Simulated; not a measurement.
# What HF and r²SCAN cost for Si3H5O

Si3H5O (SMILES O=[Si][SiH2][SiH3]) has 9 atoms, and is taken here as neutral and with spin multiplicity 2. A run at the r²SCAN-D4/def2-SVP level (93 basis functions) finished in 1.5 s, on 2 threads of an Intel Xeon 6975P-C (Granite Rapids).

Neighbour distances: Si–Si 2.31 to 2.32 Å, Si–O 1.52 Å, Si–H 1.47 to 1.48 Å. Single points, computed with an electronic-structure code. Settings: unrestricted. Each one ran with 2 threads of an Intel Xeon 6975P-C (Granite Rapids).
- r²SCAN-D4 (def2-SVP, 93 functions; no search from other starts): 1.5 s; energy −946.20737 hartree
- HF (STO-3G, 37 functions): 0.46 s; energy −933.50218 hartree

No ratio is drawn from the two times, since the runs differ in settings.

The r²SCAN-D4/def2-SVP run was launched with `dft run input.yaml --threads 2 --pin off --max-ram 4350MiB --events-out events.jsonl --progress --plain --runs-dir runs`.

Times are wall-clock times, each measured once on a host shared with other jobs, which makes it rough. The program was a development build of December 2026, and later builds may differ in speed. Unless noted, its times include a search for a lower state from other starts. Results belong to these settings; their convergence is not shown here.
